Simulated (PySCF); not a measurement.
# The cost of calculations on C9H10O2

C9H10O2 (SMILES C=CC1C=CC=C1OC(C)=O) has 21 atoms, and is taken here as neutral and with spin multiplicity 1. An NMR calculation at the PBE0/pcSseg-1 level (237 basis functions) took 36 s in PySCF, on 2 threads of an Intel Xeon Platinum 8259CL (Cascade Lake). Every run below took under five minutes.

Neighbour distances: C–O 1.20 to 1.36 Å, C–C 1.33 to 1.51 Å, C–H 1.09 to 1.10 Å. NMR calculations, run with PySCF 2.14.0 (with in-house routines). Settings: density fitting. Each one ran with 2 threads of an Intel Xeon Platinum 8259CL (Cascade Lake).
- PBE0 (pcSseg-1, 237 functions; also field gradients): 36 s; mean C shielding 63.2 ppm, mean H shielding 26.64 ppm, HOMO–LUMO gap 5.34 eV
- ωB97X-D (pcSseg-2, 536 functions): 3.3 min; mean C shielding 58.8 ppm, mean H shielding 26.67 ppm, HOMO–LUMO gap 8.85 eV

No ratio is drawn from the two times, since the runs differ in settings.

Each time is the wall time of a single run on a shared host, where other jobs can slow it. The results hold for the settings shown, and need not be converged.
